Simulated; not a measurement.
# C4H5NO2: results and run times by method

C4H5NO2 (SMILES COc1ncco1) has 12 atoms, and is taken here as neutral and with spin multiplicity 1. A run at the CCSD(T)/def2-SVP level (123 basis functions) needed 47 s, on 2 threads of an Intel Xeon at 2.5 GHz (Skylake/Cascade Lake).

Neighbour distances: C–O 1.31 to 1.42 Å, C–N 1.29 to 1.38 Å, C–C 1.35 Å, C–H 1.09 to 1.10 Å. Single points, computed with an electronic-structure code. Hardware for each run: 2 threads of an Intel Xeon at 2.5 GHz (Skylake/Cascade Lake).
- MP2 (def2-TZVPP, 287 functions; 7 frozen orbitals): 24 s; energy −359.96641 hartree, correlation energy −1.29567 hartree
- CCSD(T) (def2-SVP, 123 functions; 7 frozen orbitals): 47 s; energy −359.37220 hartree, correlation energy −1.11957 hartree

No ratio is drawn from the two times, since the runs differ in settings.

Another geometry was used too. Neighbour distances: C–O 1.32 to 1.42 Å, C–N 1.29 to 1.37 Å, C–C 1.35 Å, C–H 1.07 to 1.09 Å. Single point, computed with an electronic-structure code. Settings: def2-SVP (123 functions); no search from other starts. r²SCAN-D4 took 4.2 s on 2 threads of an Intel Xeon at 2.5 GHz (Skylake/Cascade Lake). Result: energy −360.13722 hartree, HOMO–LUMO gap 5.27 eV.

The CCSD(T)/def2-SVP run was launched with `dft run input.yaml --threads 2 --pin off --max-ram 5220MiB --events-out events.jsonl --progress --plain --runs-dir runs`.

Each time is the wall time of a single run on a host shared with other jobs, which makes it rough. The times of the program are those of a development build of December 2026. Unless noted, its times include a search for a lower state from other starts. Results belong to these settings; their convergence is not shown here.
